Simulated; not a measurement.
# The cost of calculations on In20As20HF

The system is a slab of composition In20As20HF. A run at the HSE06-D3(BJ) level (42 atoms, 2×2×1 k mesh) needed 2.3 min, on one NVIDIA H100 GPU and 2 threads of an AMD EPYC 7R13 (Zen 3). Every run below took under five minutes.

Cell: 42 atoms, edges of 8.567, 12.116 and 24.067 Å, angles of 90°. Single points, run with an electronic-structure code. Settings: a 2×2×1 k mesh; no spin polarisation. Each one ran with one NVIDIA H100 GPU and 2 threads of an AMD EPYC 7R13 (Zen 3).

| Method | Basis | Gap (eV) | Largest force (eV/Å) | Wall time | Notes |
| --- | --- | --- | --- | --- | --- |
| LDA | PAW, 420 eV | 0.19 | 1.304 | 6.0 s | also forces |
| PBE | PAW, 420 eV | 0.30 | 1.237 | 5.7 s | also forces |
| r²SCAN | PAW, 500 eV | 0.53 | 1.232 | 9.2 s | also forces |
| HSE06-D3(BJ) | PAW, 420 eV | 0.82 | – | 2.3 min |  |

No ratio to PBE is drawn for r²SCAN or HSE06-D3(BJ), since the runs differ in settings. The gap is 0.52 eV wider with HSE06-D3(BJ) than with PBE. The forces show that the atoms are well away from equilibrium.

Each time is the wall time of a single run on a host shared with other jobs, which makes it rough. Other jobs may have used the GPU too. The program was a development build of December 2026, and later builds may differ in speed. Gaps lie between the cell's highest filled and lowest empty level on the k mesh. The results hold for the settings shown, and need not be converged.
